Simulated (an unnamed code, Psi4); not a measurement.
# The cost of calculations on C6H10O2

C6H10O2 (SMILES CCC(=O)CC(C)=O) has 18 atoms, and is taken here as neutral and with spin multiplicity 1. A run at the CCSD(T)/def2-TZVPP level (388 basis functions) took 28 s in the unnamed code, on one NVIDIA H100 GPU and 2 threads of an AMD EPYC 7R13 (Zen 3).

Neighbour distances: C–O 1.20 to 1.21 Å, C–C 1.50 to 1.52 Å, C–H 1.09 to 1.10 Å. Single points, computed with the unnamed code. Hardware for each run: one NVIDIA H100 GPU and 2 threads of an AMD EPYC 7R13 (Zen 3).

| Method | Basis | Energy (hartree) | Correlation energy (hartree) | HOMO–LUMO gap (eV) | Dipole (D) | Wall time | Notes |
| --- | --- | --- | --- | --- | --- | --- | --- |
| LDA | def2-TZVPP (388 functions) | −381.99655 | – | 3.45 | – | 2.7 s |  |
| revPBE-D4 | def2-TZVPP (388 functions) | −385.19334 | – | 3.53 | – | 6.0 s |  |
| B97M-V | def2-TZVPP (388 functions) | −385.22887 | – | 4.27 | – | 6.0 s |  |
| r²SCAN-D4 | def2-TZVPP (388 functions) | −385.05108 | – | 4.00 | 1.51 | 6.0 s | also forces |
| BHLYP-D4 | def2-TZVPP (388 functions) | −385.05262 | – | 8.88 | – | 5.5 s |  |
| HSE06-D4 | def2-TZVPP (388 functions) | −384.80551 | – | 5.35 | – | 4.8 s |  |
| PBE0-D4 | def2-TZVPP (388 functions) | −384.82724 | – | 6.15 | – | 4.6 s |  |
| PBE-QIDH | def2-TZVPP (388 functions) | −384.75784 | – | – | – | 7.5 s | 8 frozen orbitals |
| MP2 | def2-QZVPP (756 functions) | −384.49150 | −1.55864 | – | – | 11 s | 8 frozen orbitals |
| RPA@PBE | def2-TZVPP (388 functions) | −385.17082 | −2.34529 | – | – | 4.7 s | 8 frozen orbitals |
| CCSD(T) | def2-TZVPP (388 functions) | −384.48815 | −1.57264 | – | – | 28 s | 8 frozen orbitals |

No ratio to LDA/def2-TZVPP is drawn for the higher levels, because of different settings or a GPU on a shared host.

Neighbour distances: C–O 1.20 to 1.21 Å, C–C 1.50 to 1.52 Å, C–H 1.09 to 1.10 Å. Single points, run with Psi4 1.11. Settings: def2-SVP (162 functions).

| Method | Energy (hartree) | Correlation energy (hartree) | HOMO–LUMO gap (eV) | Dipole (D) | Notes |
| --- | --- | --- | --- | --- | --- |
| PBE | −384.35171 | – | 3.50 | 1.37 | also forces |
| r²SCAN | −384.60379 | – | 4.00 | 1.45 |  |
| HF | −382.47601 | – | 14.39 | 1.81 |  |
| ωB97M-V | −384.65615 | – | 10.84 | 1.50 |  |
| DSD-PBEP86 | −384.02537 | – | – | – | 8 frozen orbitals; density fitting for correlation |
| MP2 | −383.65988 | −1.18387 | – | – | 8 frozen orbitals |

No ratio to PBE is drawn for the higher levels, since the runs differ in hardware or settings.

The geometry is the same as just above. Single points, computed with the unnamed code. Settings: STO-3G (50 functions). Each one ran with 4 threads of an Arm Neoverse V1.

| Method | Energy (hartree) | Correlation energy (hartree) | HOMO–LUMO gap (eV) | Dipole (D) | Wall time | Notes |
| --- | --- | --- | --- | --- | --- | --- |
| PBE | −379.69094 | – | 3.32 | 0.86 | 3.3 s | also forces |
| CCSDT | −378.45294 | −0.53560 | – | – | 32 s | 8 frozen orbitals |

The CCSD(T)/def2-TZVPP run was launched with `dft run in.yaml --threads 2 --pin off --events-out ev --progress --plain --max-ram 32768MiB --backend cuda --devices 0, --max-vram 18GiB`.

Each time is the wall time of a single run on a host shared with other jobs, which makes it rough. Other jobs may have used the GPU too. The times of the unnamed code are those of a development build of December 2026. Unless noted, its times include a search for a lower state from other starts. Results belong to these settings; their convergence is not shown here.
